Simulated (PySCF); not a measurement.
# C7H9Cl at 2 levels of theory: results, times and hardware

C7H9Cl (SMILES CC#CC1=CC1.CCl) has 17 atoms, and is taken here as neutral and with spin multiplicity 1. An NMR calculation at the PBE0/pcSseg-1 level (188 basis functions) took 70 s in PySCF, on 1 thread of an Arm Neoverse N1. Every run below took under five minutes.

Neighbour distances: C–Cl 1.77 Å, C–C 1.21 to 1.51 Å, C–H 1.06 to 1.09 Å. No bond of normal length joins C6H6 and CH3Cl, which come within 2.61 Å. NMR calculations, run with PySCF 2.14.0 (with in-house routines). Settings: density fitting. Each one ran with 1 thread of an Arm Neoverse N1.

| Method | Basis | Mean C shielding (ppm) | Mean H shielding (ppm) | HOMO–LUMO gap (eV) | Wall time | Notes |
| --- | --- | --- | --- | --- | --- | --- |
| BLYP | cc-pVDZ (161 functions) | 129.9 | 28.92 | 3.80 | 78 s |  |
| PBE0 | pcSseg-1 (188 functions) | 118.8 | 28.74 | 5.72 | 70 s | also field gradients |

No ratio is drawn from the two times, since the runs differ in settings.

Times are wall-clock times, each measured once on a host shared with other jobs, which makes it rough. The results hold for the settings shown, and need not be converged.
